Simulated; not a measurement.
# C2BMg at 3 levels of theory: results, times and hardware

C2BMg has 4 atoms, and is taken here with a charge of +1 and with spin multiplicity 1. A run at the CCSD(T)/def2-TZVPP level (125 basis functions) needed 9.3 s, on 1 thread of an Arm Neoverse V1. Every run below took under ten seconds.

Neighbour distances: Mg–B 2.19 Å, C–C 1.30 Å, B–C 1.38 Å. Single points, computed with an electronic-structure code. Hardware for each run: 1 thread of an Arm Neoverse V1.
- PBE0 (def2-TZVPD, 146 functions; also forces): 3.9 s; energy −300.45092 hartree, HOMO–LUMO gap 2.60 eV
- CCSD(T) (def2-TZVPP, 125 functions; 4 frozen orbitals): 9.3 s; energy −300.20097 hartree, correlation energy −0.58396 hartree

No cost ratio is given, since the runs differ in settings.

Another geometry was used too. Neighbour distances: Mg–B 2.07 Å, C–C 1.27 Å, B–C 1.38 Å. Single point, computed with an electronic-structure code. Settings: def2-SVP (60 functions); no search from other starts. r²SCAN-D4 took 1.6 s on 1 thread of an Arm Neoverse V1. Result: energy −300.41237 hartree.

The CCSD(T)/def2-TZVPP run was launched with `dft run input.yaml --threads 1 --pin off --max-ram 2610MiB --events-out events.jsonl --progress --plain --runs-dir runs`.

Each time is the wall time of a single run on a host shared with other jobs, which makes it rough. The times of the program are those of a development build of December 2026. Unless noted, its times include a search for a lower state from other starts. Results belong to these settings; their convergence is not shown here.
